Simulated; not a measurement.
# V3O2 at 8 levels of theory: results, times and hardware

V3O2 has 5 atoms, and is taken here with a charge of +1 and with spin multiplicity 1. A run at the RPA@PBE/def2-TZVP level (197 basis functions) needed 29 s, on 4 threads of an Arm Neoverse V2, building on an earlier run. Every run below took under five minutes.

Neighbour distances: V–V 1.98 to 2.50 Å, V–O 1.68 to 1.96 Å. Single points, run with an electronic-structure code. Settings: no search from other starts. Each run used 4 threads of an Arm Neoverse V2.

| Method | Basis | Energy (hartree) | Correlation energy (hartree) | HOMO–LUMO gap (eV) | Wall time | Notes |
| --- | --- | --- | --- | --- | --- | --- |
| PBE-D4 | def2-TZVP (197 functions) | −2981.56943 | – | 0.67 | 3.8 s | started from an earlier run; also forces |
| r²SCAN-D4 | def2-TZVP (197 functions) | −2982.16906 | – | 0.80 | 7.5 s | started from an earlier run |
| HF | STO-3G (64 functions) | −2946.72976 | – | 8.15 | 1.3 s |  |
| LC-ωPBE | def2-TZVP (197 functions) | −2981.50560 | – | 6.85 | 14 s | started from an earlier run |
| PBE0-D4 | def2-TZVP (197 functions) | −2981.44402 | – | 2.50 | 8.5 s | started from an earlier run |
| ωB97M-V | def2-TZVP (197 functions) | −2981.95245 | – | 6.52 | 66 s | started from an earlier run |
| PBE-QIDH | def2-TZVP (197 functions) | −2980.94785 | – | – | 19 s | 17 frozen orbitals; started from an earlier run |
| RPA@PBE | def2-TZVP (197 functions) | −2980.47589 | −2.96936 | – | 29 s | 17 frozen orbitals; started from an earlier run |

No ratio to PBE-D4/def2-TZVP is drawn for the higher levels, since the runs differ in settings.

The RPA@PBE/def2-TZVP run was launched with `dft run in.yaml --threads 4 --pin off --events-out ev --progress --plain --max-ram 4787MiB`.

Times are wall-clock times, each measured once on a shared host, where other jobs can slow it. The program was a development build of December 2026, and later builds may differ in speed. The results hold for the settings shown, and need not be converged.
